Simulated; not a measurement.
# How long does CCSD(T) take for C6H4N2O?

C6H4N2O (SMILES c1cnc2ocnc2c1) has 13 atoms, and is taken here as neutral and with spin multiplicity 1. A run at the CCSD(T)/def2-SVP level (146 basis functions) finished in 68 s, on 4 threads of an Arm Neoverse N1.

Neighbour distances: C–O 1.35 to 1.36 Å, C–N 1.29 to 1.38 Å, C–C 1.39 to 1.40 Å, C–H 1.09 Å. Single points, computed with an electronic-structure code. Hardware for each run: 4 threads of an Arm Neoverse N1.
- MP2 (def2-TZVPP, 335 functions; 9 frozen orbitals): 17 s; energy −414.98649 hartree, correlation energy −1.54341 hartree
- CCSD(T) (def2-SVP, 146 functions; 9 frozen orbitals): 68 s; energy −414.31785 hartree, correlation energy −1.34512 hartree

No cost ratio is given, since the runs differ in settings.

Another geometry was used too. Neighbour distances: C–O 1.35 Å, C–N 1.28 to 1.38 Å, C–C 1.38 to 1.42 Å, C–H 1.07 to 1.08 Å. Single point, computed with an electronic-structure code. Settings: def2-SVP (146 functions); no search from other starts. r²SCAN-D4 took 3.6 s on 4 threads of an Arm Neoverse N1. Result: energy −415.23547 hartree.

The CCSD(T)/def2-SVP run was launched with `dft run input.yaml --threads 4 --pin off --max-ram 7830MiB --events-out events.jsonl --progress --plain --runs-dir runs`.

Times are wall-clock times, each measured once on a host shared with other jobs, which makes it rough. The program was a development build of December 2026, and later builds may differ in speed. Unless noted, its times include a search for a lower state from other starts. Results belong to these settings; their convergence is not shown here.
